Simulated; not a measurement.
# How long does RPA@PBE take for Si2N?

Si2N has 3 atoms, and is taken here with a charge of +1 and with spin multiplicity 1. A run at the RPA@PBE/cc-pVTZ level (98 basis functions) finished in 19 s, on 1 thread of an AMD EPYC 7R13 (Zen 3).

Neighbour distances: Si–Si 2.27 Å, Si–N 1.61 Å. Single points, computed with an electronic-structure code. Settings: cc-pVTZ (98 functions); unrestricted. Each run used 1 thread of an AMD EPYC 7R13 (Zen 3).

| Method | Energy (hartree) | Correlation energy (hartree) | Wall time | Notes |
| --- | --- | --- | --- | --- |
| PBE | −632.94354 | – | 16 s |  |
| r²SCAN | −633.20225 | – | 39 s |  |
| HF | −631.92498 | – | 14 s |  |
| B3LYP | −633.32226 | – | 14 s |  |
| PBE0 | −632.97346 | – | 15 s |  |
| ωB97M-V | −633.22938 | – | 98 s |  |
| B2PLYP | −633.00123 | – | 27 s | 11 frozen orbitals |
| RPA@PBE | −632.47706 | −0.66224 | 19 s | 11 frozen orbitals |

No ratio to PBE is drawn for the higher levels, because of searches for a lower state. ⟨S²⟩ of the unrestricted determinant reaches 1.75, against 0.00 for a pure spin state.

The RPA@PBE run was launched with `dft run in.yaml --threads 1 --pin off --events-out ev --progress --plain --max-ram 2816MiB --backend cpu`.

Times are wall-clock times, each measured once on a host shared with other jobs, which makes it rough. The program was a development build of December 2026, and later builds may differ in speed. Unless noted, its times include a search for a lower state from other starts. The results hold for the settings shown, and need not be converged.
